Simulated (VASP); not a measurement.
What PBEsol and r²SCAN cost for K2ScInCl6

The system is a crystal of composition K2ScInCl6. A run at the r²SCAN level (10 atoms, 4×4×4 k mesh) finished in 9.5 min in VASP, with 1 MPI rank on an Intel Xeon. Every run below took under ten minutes.

Cell: 10 atoms, space group Fm-3m, edges of 7.795 Å, angles of 60°, 33.49 Å³ per atom. Single points with forces and stress, computed with VASP 6.6.1. Settings: a 4×4×4 k mesh; no spin polarisation. Each run used 1 MPI rank on an Intel Xeon.

Method  Basis                                Gap (eV)  Pressure (GPa)  Largest force (eV/Å)  Wall time  Notes
PBEsol  PAW (Cl, In_d, K_sv, Sc_sv), 500 eV  2.50      −1.3            0.097                 3.0 min
r²SCAN  PAW (Cl, In_d, K_sv, Sc_sv), 550 eV  2.77      −0.7            0.020                 9.5 min    also fields on a grid

No cost ratio is given, since the runs differ in settings. The time of r²SCAN includes a first step with PBE, which took 2.8 min.

Each step of the r²SCAN run was launched with:
    mpirun -np 1 vasp_std > vasp.out

Each time is the wall time of a single run on a shared host, where other jobs can slow it. Gaps are read on the k mesh, which can miss the band edges. The results hold for the settings shown, and need not be converged.
